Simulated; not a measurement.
CH6BInO2 at 11 levels of theory: results, times and hardware

CH6BInO2 has 11 atoms, and is taken here as neutral and with spin multiplicity 1. A run at the CCSD(T)/def2-TZVPP level (258 basis functions) took 2.8 min, on 4 threads of an Intel Xeon Platinum 8259CL (Cascade Lake). Every run below took under five minutes.

Neighbour distances include: In–O 2.09 to 2.48 Å, In–C 2.13 Å, In–B 2.70 Å, B–O 1.32 to 1.42 Å. Single points, run with an electronic-structure code. Settings: core potential. Hardware for each run: 4 threads of an Intel Xeon Platinum 8259CL (Cascade Lake).

Method      Basis                       Energy (hartree)  Correlation energy (hartree)  HOMO–LUMO gap (eV)  Dipole (D)  Wall time  Notes
LDA         def2-TZVPP (258 functions)  −405.28400        –                             4.98                –           1.4 s
revPBE-D4   def2-TZVPP (258 functions)  −407.35049        –                             5.08                –           2.3 s
B97M-V      def2-TZVPP (258 functions)  −407.32617        –                             5.41                –           9.0 s
r²SCAN-D4   def2-TZVPP (258 functions)  −407.31360        –                             5.67                2.72        4.9 s      also forces
HSE06-D4    def2-TZVPP (258 functions)  −407.09788        –                             6.30                –           3.6 s
PBE0-D4     def2-TZVPP (258 functions)  −407.11093        –                             7.05                –           3.4 s
r²SCAN0-D4  def2-TZVPP (258 functions)  −407.25162        –                             7.45                –           4.7 s
B2PLYP      def2-TZVPP (258 functions)  −406.98206        –                             –                   –           6.5 s      8 frozen orbitals
MP2         def2-QZVPP (490 functions)  −406.49886        −1.29595                      –                   –           23 s       8 frozen orbitals
RPA@PBE     def2-TZVPP (258 functions)  −406.74916        −1.62839                      –                   –           6.5 s      8 frozen orbitals
CCSD(T)     def2-TZVPP (258 functions)  −406.29977        −1.10919                      –                   –           2.8 min    8 frozen orbitals

At the same numerical settings on the same kind of machine, B2PLYP/def2-TZVPP took about 4.5 times as long as LDA/def2-TZVPP, RPA@PBE/def2-TZVPP about 4.5 times and CCSD(T)/def2-TZVPP about 120 times. No ratio to LDA/def2-TZVPP is drawn for r²SCAN-D4/def2-TZVPP or MP2/def2-QZVPP, since the runs differ in settings.

The CCSD(T)/def2-TZVPP run was launched with:
    dft run in.yaml --threads 4 --pin off --events-out ev --progress --plain --max-ram 10444MiB

Times are wall-clock times, each measured once on a host shared with other jobs, which makes it rough. The program was a development build of December 2026, and later builds may differ in speed. Unless noted, its times include a search for a lower state from other starts. The results hold for the settings shown, and need not be converged.
